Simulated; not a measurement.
# The cost of calculations on MgAlNH3OF

MgAlNH3OF (SMILES [NH2][Mg][O][AlH][F]) has 8 atoms, and is taken here as neutral and with spin multiplicity 1. A run at the r²SCAN-D4/def2-SVP level (93 basis functions) needed 4.8 s, on 1 thread of an Intel Xeon at 2.5 GHz (Skylake/Cascade Lake). Every run below took under ten seconds.

Neighbour distances include: Al–F 1.65 Å, Al–O 1.64 Å, Mg–O 1.77 Å, Mg–N 1.90 Å. Single points, computed with an electronic-structure code. Hardware for each run: 1 thread of an Intel Xeon at 2.5 GHz (Skylake/Cascade Lake).
- r²SCAN-D4 (def2-SVP, 93 functions; no search from other starts): 4.8 s; energy −673.80415 hartree
- HF (STO-3G, 36 functions): 0.59 s; energy −663.58919 hartree

No ratio is drawn from the two times, since the runs differ in settings.

The r²SCAN-D4/def2-SVP run was launched with `dft run input.yaml --threads 1 --pin off --max-ram 2610MiB --events-out events.jsonl --progress --plain --runs-dir runs`.

Times are wall-clock times, each measured once on a shared host, where other jobs can slow it. The times of the program are those of a development build of December 2026. Unless noted, its times include a search for a lower state from other starts. Results belong to these settings; their convergence is not shown here.
